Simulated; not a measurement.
Rb3Li2LaSi2: results and run times by method

The system is a periodic cell of composition Rb3Li2LaSi2. A run at the r²SCAN level (8 atoms, 8×8×2 k mesh) needed 14 min, on 1 thread of an Intel Xeon at 2.7 GHz.

Cell: 8 atoms, space group P1, edges of 4.489, 5.350 and 16.941 Å, angles of 91.3°, 94.5° and 62.2°, 44.85 Å³ per atom. Single points with forces, stress, bands on a path, DOS, Bader charges, populations and fields on a grid, run with an electronic-structure code. Settings: an 8×8×2 k mesh; no spin polarisation. Each one ran with 1 thread of an Intel Xeon at 2.7 GHz.

Method  Basis        Gap (eV)  Pressure (GPa)  Largest force (eV/Å)  Wall time
PBE     PAW, 420 eV  none      0.0             0.007                 8.4 min
r²SCAN  PAW, 500 eV  none      0.1             0.105                 14 min

No ratio is drawn from the two times, since the runs differ in settings.

The r²SCAN run was launched with:
    dft run input.yaml --threads 1 --pin off --max-ram 2560MiB --backend cpu --events-out ev --progress --plain --runs-dir out

Each time is the wall time of a single run on a shared host, where other jobs can slow it. The program was a development build of December 2026, and later builds may differ in speed. Results belong to these settings; their convergence is not shown here.
